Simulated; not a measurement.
How long does CCSD(T) take for Na2I?

Na2I has 3 atoms, and is taken here with a charge of +1 and with spin multiplicity 1. A run at the CCSD(T)/def2-TZVPP level (114 basis functions) needed 4.5 s, on 4 threads of an Arm Neoverse V1, building on an earlier run. Every run below took under ten seconds.

Neighbour distances: Na–I 2.84 Å. Single points, computed with an electronic-structure code. Settings: no search from other starts. Hardware for each run: 4 threads of an Arm Neoverse V1.

Method      Basis                       Energy (hartree)  Correlation energy (hartree)  HOMO–LUMO gap (eV)  Wall time  Notes
LDA         def2-TZVP (114 functions)   −620.10391        –                             3.83                0.60 s     core potential; started from an earlier run
PBE-D4      def2-TZVP (114 functions)   −621.97203        –                             3.63                1.0 s      core potential; started from an earlier run
r²SCAN-D4   def2-TZVP (114 functions)   −622.28141        –                             4.76                1.7 s      core potential; started from an earlier run
HF          STO-3G (45 functions)       −7170.50493       –                             15.05               0.20 s
r²SCAN0-D4  def2-TZVP (114 functions)   −622.24454        –                             6.08                2.1 s      core potential; started from an earlier run
r²SCANh-D4  def2-TZVP (114 functions)   −622.26656        –                             5.29                2.1 s      core potential; started from an earlier run
ωB97M-V     def2-TZVP (114 functions)   −622.17579        –                             8.27                4.4 s      core potential; started from an earlier run
PBE-QIDH    def2-TZVP (114 functions)   −621.81236        –                             –                   4.1 s      6 frozen orbitals; core potential; started from an earlier run; also forces
MP2         def2-TZVP (114 functions)   −621.15791        −0.82622                      –                   0.85 s     6 frozen orbitals; core potential; started from an earlier run
RPA@PBE     def2-TZVP (114 functions)   −621.41754        −1.10130                      –                   2.1 s      6 frozen orbitals; core potential; started from an earlier run
CCSD(T)     def2-TZVPP (114 functions)  −621.15349        −0.82180                      –                   4.5 s      6 frozen orbitals; core potential; started from an earlier run

No ratio to PBE-D4/def2-TZVP is drawn for the higher levels, because of different settings or a start from an earlier run.

The CCSD(T)/def2-TZVPP run was launched with:
    dft run in.yaml --threads 4 --pin off --events-out ev --progress --plain --max-ram 3916MiB

Times are wall-clock times, each measured once on a host shared with other jobs, which makes it rough. The program was a development build of December 2026, and later builds may differ in speed. The results hold for the settings shown, and need not be converged.
